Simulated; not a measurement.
ZnBSiH5S: results and run times by method

ZnBSiH5S (SMILES [BH2][Zn][S][SiH3]) has 9 atoms, and is taken here as neutral and with spin multiplicity 1. A run at the CCSD(T)/def2-TZVPP level (249 basis functions) finished in 94 s, on 4 threads of an AMD EPYC 7B13 (Zen 3). Every run below took under five minutes.

Neighbour distances include: Zn–S 2.19 Å, Zn–B 2.06 Å, Si–S 2.12 Å, Si–H 1.49 Å. Single points, run with an electronic-structure code. Each run used 4 threads of an AMD EPYC 7B13 (Zen 3).

Method      Basis                       Energy (hartree)  Correlation energy (hartree)  HOMO–LUMO gap (eV)  Dipole (D)  Wall time  Notes
LDA         def2-TZVPP (249 functions)  −2489.21786       –                             2.26                –           1.4 s
BLYP-D4     def2-TZVPP (249 functions)  −2495.04828       –                             2.42                –           2.1 s
B97M-V      def2-TZVPP (249 functions)  −2494.45631       –                             3.01                –           7.5 s
r²SCAN-D4   def2-TZVPP (249 functions)  −2494.88988       –                             3.01                1.57        4.0 s      also forces
HSE06-D4    def2-TZVPP (249 functions)  −2494.41138       –                             3.73                –           3.6 s
PBE0-D4     def2-TZVPP (249 functions)  −2494.42984       –                             4.50                –           3.3 s
r²SCANh-D4  def2-TZVPP (249 functions)  −2494.87068       –                             3.74                –           5.5 s
B2PLYP      def2-TZVPP (249 functions)  −2494.41567       –                             –                   –           5.5 s      20 frozen orbitals
MP2         def2-QZVPP (447 functions)  −2492.95023       −0.97760                      –                   –           17 s       20 frozen orbitals
RPA@PBE     def2-TZVPP (249 functions)  −2493.22199       −1.39191                      –                   –           4.6 s      20 frozen orbitals
CCSD(T)     def2-TZVPP (249 functions)  −2492.85580       −0.94612                      –                   –           94 s       20 frozen orbitals

On like hardware and at like settings, B2PLYP/def2-TZVPP took about 3.9 times as long as LDA/def2-TZVPP, RPA@PBE/def2-TZVPP about 3.3 times and CCSD(T)/def2-TZVPP about 66 times. No ratio to LDA/def2-TZVPP is drawn for r²SCAN-D4/def2-TZVPP or MP2/def2-QZVPP, since the runs differ in settings.

The CCSD(T)/def2-TZVPP run was launched with:
    dft run in.yaml --threads 4 --pin off --events-out ev --progress --plain --max-ram 10444MiB

Times are wall-clock times, each measured once on a host shared with other jobs, which makes it rough. The times of the program are those of a development build of December 2026. Unless noted, its times include a search for a lower state from other starts. The results hold for the settings shown, and need not be converged.
